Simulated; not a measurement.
The cost of calculations on Cu2Si62

The system is a supercell of composition Cu2Si62. A run at the HSE06 level (64 atoms, 1×1×1 shifted k mesh) finished in 56 s, on one NVIDIA GB300 GPU and 8 threads of an Arm Neoverse V2. Every run below took under a minute.

Cell: 64 atoms, edges of 10.866 Å, angles of 90°, 20.04 Å³ per atom. Single point with forces, populations and analysis of states, computed with an electronic-structure code. Settings: plane waves to 420 eV with PAW; a 1×1×1 shifted k mesh; spin-polarised; symmetry off. HSE06 took 56 s on one NVIDIA GB300 GPU and 8 threads of an Arm Neoverse V2. Result: largest force 0.316 eV/Å.

At one k point in this cell, the results of HSE06 may be off.

Starting cell: 64 atoms, edges of 10.866 Å, angles of 90°, 20.04 Å³ per atom. Its atoms' positions may differ from those above. Relaxation of the atoms, computed with an electronic-structure code. Further output: populations. Settings: plane waves to 420 eV with PAW; a 1×1×1 shifted k mesh; no spin polarisation; symmetry off. PBEsol took 58 s on 7 threads of an Arm Neoverse V2. Result: gap 0.20 eV.

The HSE06 run was launched with:
    dft run in.yaml --threads 8 --pin off --max-ram 118750MiB --runs-dir r --events-out ev --progress --plain --backend cuda --devices 0,

Each time is the wall time of a single run on a host shared with other jobs, which makes it rough. Other jobs may have used the GPU too. The program was a development build of December 2026, and later builds may differ in speed. With spin, its times can include a search for a lower state. Gaps lie between the cell's highest filled and lowest empty level on the k mesh. The results hold for the settings shown, and need not be converged.
